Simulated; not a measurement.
# The cost of calculations on SiN2H2ClF

SiN2H2ClF (SMILES N=N[SiH](F)Cl) has 7 atoms, and is taken here as neutral and with spin multiplicity 1. A run at the MP2/def2-TZVPP level (205 basis functions) needed 19 s, on 1 thread of an Intel Xeon at 2.5 GHz (Skylake/Cascade Lake).

Neighbour distances include: Si–Cl 2.04 Å, Si–F 1.61 Å, Si–N 1.80 Å, N–N 1.24 Å. Single points, run with an electronic-structure code. Each one ran with 1 thread of an Intel Xeon at 2.5 GHz (Skylake/Cascade Lake).

| Method | Basis | Energy (hartree) | Correlation energy (hartree) | HOMO–LUMO gap (eV) | Dipole (D) | Wall time | Notes |
| --- | --- | --- | --- | --- | --- | --- | --- |
| PBE0 | def2-TZVPD (221 functions) | −959.93542 | – | 4.63 | 1.50 | 29 s | also forces |
| MP2 | def2-TZVPP (205 functions) | −959.07221 | −0.94583 | – | – | 19 s | 13 frozen orbitals |
| CCSD(T) | def2-SVP (88 functions) | −958.37555 | −0.78287 | – | – | 17 s | 13 frozen orbitals |

No ratio to PBE0/def2-TZVPD is drawn for MP2/def2-TZVPP or CCSD(T)/def2-SVP, since the runs differ in settings.

Another geometry was used too. Neighbour distances include: Si–Cl 2.01 Å, Si–F 1.60 Å, Si–N 1.74 Å, N–N 1.21 Å. Single point, run with an electronic-structure code. Settings: def2-SVP (88 functions); no search from other starts. r²SCAN-D4 took 5.1 s on 1 thread of an Intel Xeon at 2.5 GHz (Skylake/Cascade Lake). Result: energy −959.73456 hartree, HOMO–LUMO gap 1.93 eV.

The MP2/def2-TZVPP run was launched with `dft run input.yaml --threads 1 --pin off --max-ram 2610MiB --events-out events.jsonl --progress --plain --runs-dir runs`.

Each time is the wall time of a single run on a host shared with other jobs, which makes it rough. The times of the program are those of a development build of December 2026. Unless noted, its times include a search for a lower state from other starts. Results belong to these settings; their convergence is not shown here.
